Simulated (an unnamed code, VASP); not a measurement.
# The cost of calculations on Fe2TeO6

The system is a crystal of composition Fe2TeO6. A run at the r²SCAN+U level (18 atoms, 6×6×3 k mesh) finished in 15 min in VASP, with 1 MPI rank on an Intel Xeon 6975P-C (Granite Rapids).

Starting cell: 18 atoms, space group P4_2/mnm, edges of 4.706, 4.706 and 8.996 Å, angles of 90°, 11.07 Å³ per atom. Relaxation of cell and atoms, computed with the unnamed code. Further output: populations. Settings: plane waves to 420 eV with PAW; a 6×6×4 k mesh; spin-polarised; started from an earlier run; PBE. Result: relaxed volume 11.10 Å³/atom, gap 0.42 eV.

Another cell: 18 atoms, space group P4_2/mnm, edges of 4.606, 4.606 and 9.092 Å, angles of 90°, 10.72 Å³ per atom. Single point with forces and stress, run with VASP 6.6.1. Settings: plane waves to 520 eV with PAW (Fe, O, Te); a 6×6×3 k mesh; no spin polarisation. r²SCAN+U (U = 3.1 eV on Fe) took 15 min with 1 MPI rank on an Intel Xeon 6975P-C (Granite Rapids). Result: gap 0.01 eV, pressure −15.3 GPa, largest force 1.708 eV/Å.

The forces show that the atoms are well away from equilibrium. The time of r²SCAN+U includes a first step with PBE, which took 4.9 min.

Each step of the r²SCAN+U run was launched with `mpirun -np 1 vasp_std > vasp.out`.

Each time is the wall time of a single run on a shared host, where other jobs can slow it. The unnamed code was a development build of December 2026. Gaps are read on the k mesh, which can miss the band edges. The results hold for the settings shown, and need not be converged.
